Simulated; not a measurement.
AsH2: results and run times by method

AsH2 has 3 atoms, and is taken here with a charge of −1 and with spin multiplicity 5, which need not be its ground state. A run at the CCSDTQ/aug-cc-pVDZ level (54 basis functions) finished in 45 s, on one NVIDIA H100 GPU and 2 threads of an AMD EPYC 7R13 (Zen 3). Every run below took under a minute.

Neighbour distances: As–H 1.53 Å. No bond of normal length joins AsH and H, which come within 1.94 Å. Single points, computed with an electronic-structure code.

Method    Basis                        Energy (hartree)  Correlation energy (hartree)  Wall time  Hardware                                            Notes
PBE       aug-cc-pVTZ (105 functions)  −2236.55064       –                             13 s       1 × NVIDIA H100 + 2 threads, AMD EPYC 7R13 (Zen 3)  unrestricted
B97M-V    aug-cc-pVTZ (105 functions)  −2236.47313       –                             15 s       1 × NVIDIA H100 + 2 threads, AMD EPYC 7R13 (Zen 3)  unrestricted
r²SCAN    aug-cc-pVTZ (105 functions)  −2236.87929       –                             7.0 s      1 × NVIDIA H100 + 2 threads, AMD EPYC 7R13 (Zen 3)  unrestricted
HF        aug-cc-pVTZ (105 functions)  −2235.20862       –                             4.6 s      1 thread, AMD EPYC 7R13 (Zen 3)                     unrestricted
B3LYP     aug-cc-pVTZ (105 functions)  −2236.93303       –                             3.7 s      1 × NVIDIA H100 + 2 threads, AMD EPYC 7R13 (Zen 3)  unrestricted
PBE0      aug-cc-pVTZ (105 functions)  −2236.61610       –                             3.0 s      1 × NVIDIA H100 + 2 threads, AMD EPYC 7R13 (Zen 3)  unrestricted
ωB97M-V   aug-cc-pVTZ (105 functions)  −2236.74260       –                             5.5 s      1 × NVIDIA H100 + 2 threads, AMD EPYC 7R13 (Zen 3)  unrestricted
B2PLYP    aug-cc-pVTZ (105 functions)  −2236.46654       –                             3.8 s      1 × NVIDIA H100 + 2 threads, AMD EPYC 7R13 (Zen 3)  14 frozen orbitals; unrestricted
RPA@PBE   aug-cc-pVTZ (105 functions)  −2235.44638       −0.26141                      34 s       1 × NVIDIA H100 + 2 threads, AMD EPYC 7R13 (Zen 3)  14 frozen orbitals; unrestricted
CCSD(T)   aug-cc-pVTZ (105 functions)  −2235.34909       −0.14047                      38 s       1 × NVIDIA H100 + 2 threads, AMD EPYC 7R13 (Zen 3)  14 frozen orbitals; unrestricted
CCSDT(Q)  aug-cc-pVTZ (105 functions)  −2235.35043       −0.14181                      54 s       1 × NVIDIA H100 + 2 threads, AMD EPYC 7R13 (Zen 3)  14 frozen orbitals; unrestricted
CCSDTQ    aug-cc-pVDZ (54 functions)   −2235.24893       −0.12442                      45 s       1 × NVIDIA H100 + 2 threads, AMD EPYC 7R13 (Zen 3)  14 frozen orbitals; restricted open-shell

No ratio to PBE/aug-cc-pVTZ is drawn for the higher levels, because of different settings or searches for a lower state. The highest filled level lies above zero in at least one run, where the extra charge is then held only by the finite basis. CCSDT(Q)/aug-cc-pVTZ lies 1.34 millihartree below CCSD(T)/aug-cc-pVTZ.

The CCSDTQ/aug-cc-pVDZ run was launched with:
    dft run in.yaml --threads 2 --pin off --events-out ev --progress --plain --max-ram 24576MiB --backend cuda --devices 0, --max-vram 18GiB

Each time is the wall time of a single run on a shared host, where other jobs can slow it. Other jobs may have used the GPU too. The program was a development build of December 2026, and later builds may differ in speed. Unless noted, its times include a search for a lower state from other starts. The results hold for the settings shown, and need not be converged.
